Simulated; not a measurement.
# The cost of calculations on CH2NaSi2

CH2NaSi2 has 6 atoms, and is taken here with a charge of +1 and with spin multiplicity 1. A run at the CCSD(T)/def2-TZVPP level (175 basis functions) took 35 s, on 2 threads of an Arm Neoverse V1.

Neighbour distances include: Si–Si 2.57 Å, Na–Si 3.46 Å, Si–C 1.79 Å, Na–C 2.54 Å. Single points, computed with an electronic-structure code. Settings: def2-TZVPP (175 functions). Each run used 2 threads of an Arm Neoverse V1.
- PBE-D4: 2.7 s; energy −779.89708 hartree
- r²SCAN-D4: 6.0 s; energy −780.24402 hartree
- B3LYP-D4: 3.9 s; energy −780.41343 hartree
- PBE0-D4: 3.5 s; energy −779.96331 hartree, HOMO–LUMO gap 4.78 eV
- ωB97M-V: 12 s; energy −780.28913 hartree
- CCSD(T) (12 frozen orbitals): 35 s; energy −779.12239 hartree, correlation energy −0.59228 hartree

At the same numerical settings on the same kind of machine, r²SCAN-D4 took about 2.3 times as long as PBE-D4, ωB97M-V about 4.5 times and CCSD(T) about 13 times.

The CCSD(T) run was launched with `dft run in.yaml --threads 2 --pin off --events-out ev --progress --plain --max-ram 4352MiB`.

Times are wall-clock times, each measured once on a shared host, where other jobs can slow it. The program was a development build of December 2026, and later builds may differ in speed. Unless noted, its times include a search for a lower state from other starts. Results belong to these settings; their convergence is not shown here.
